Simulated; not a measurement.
# Timings for Si2N2H7Br: r²SCAN, CCSD(T) and more

Si2N2H7Br (SMILES NN([SiH3])[SiH2]Br) has 12 atoms, and is taken here as neutral and with spin multiplicity 1. A run at the CCSD(T)/def2-SVP level (131 basis functions) took 23 s, on 2 threads of an Intel Xeon at 2.7 GHz.

Neighbour distances include: Si–Br 2.24 Å, Si–N 1.73 to 1.76 Å, N–N 1.42 Å, Si–H 1.49 Å. Single points, computed with an electronic-structure code. Each run used 2 threads of an Intel Xeon at 2.7 GHz.

| Method | Basis | Energy (hartree) | Correlation energy (hartree) | Wall time | Notes |
| --- | --- | --- | --- | --- | --- |
| MP2 | def2-TZVPP (292 functions) | −3264.32858 | −0.94760 | 14 s | 21 frozen orbitals |
| CCSD(T) | def2-SVP (131 functions) | −3263.56487 | −0.84259 | 23 s | 21 frozen orbitals |

No ratio is drawn from the two times, since the runs differ in settings.

Another geometry was used too. Neighbour distances include: Si–Br 2.21 Å, Si–N 1.72 to 1.74 Å, N–N 1.44 Å, Si–H 1.45 to 1.47 Å. Single point, computed with an electronic-structure code. Settings: def2-SVP (131 functions); no search from other starts. r²SCAN-D4 took 2.5 s on 2 threads of an Intel Xeon at 2.7 GHz. Result: energy −3266.19068 hartree, HOMO–LUMO gap 5.91 eV.

The CCSD(T)/def2-SVP run was launched with `dft run input.yaml --threads 2 --pin off --max-ram 5220MiB --events-out events.jsonl --progress --plain --runs-dir runs`.

Each time is the wall time of a single run on a shared host, where other jobs can slow it. The program was a development build of December 2026, and later builds may differ in speed. Unless noted, its times include a search for a lower state from other starts. The results hold for the settings shown, and need not be converged.
